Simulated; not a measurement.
# The cost of calculations on Mo2Te

The system is a crystal of composition Mo2Te. A run at the r²SCAN level (3 atoms, 16×16×16 k mesh) finished in 52 s, on 1 thread of an Arm Neoverse V1. Every run below took under five minutes.

Cell: 3 atoms, space group I4/mmm, edges of 5.474 Å, angles of 145.3°, 145.3° and 49.8°, 17.60 Å³ per atom. Single points with forces and stress, run with an electronic-structure code. Settings: a 16×16×16 k mesh; no spin polarisation. Hardware for each run: 1 thread of an Arm Neoverse V1.

| Method | Basis | Gap (eV) | Pressure (GPa) | Largest force (eV/Å) | Wall time | Notes |
| --- | --- | --- | --- | --- | --- | --- |
| PBE | PAW, 420 eV | none | 0.0 | 0.002 | 90 s | also bands on a path, DOS, Bader charges, populations and fields on a grid |
| r²SCAN | PAW, 500 eV | none | −2.4 | 0.079 | 52 s |  |

No cost ratio is given, since the runs differ in settings.

The r²SCAN run was launched with `dft run input.yaml --threads 1 --pin off --max-ram 2560MiB --backend cpu --events-out ev --progress --plain --runs-dir out`.

Each time is the wall time of a single run on a shared host, where other jobs can slow it. The times of the program are those of a development build of December 2026. The results hold for the settings shown, and need not be converged.
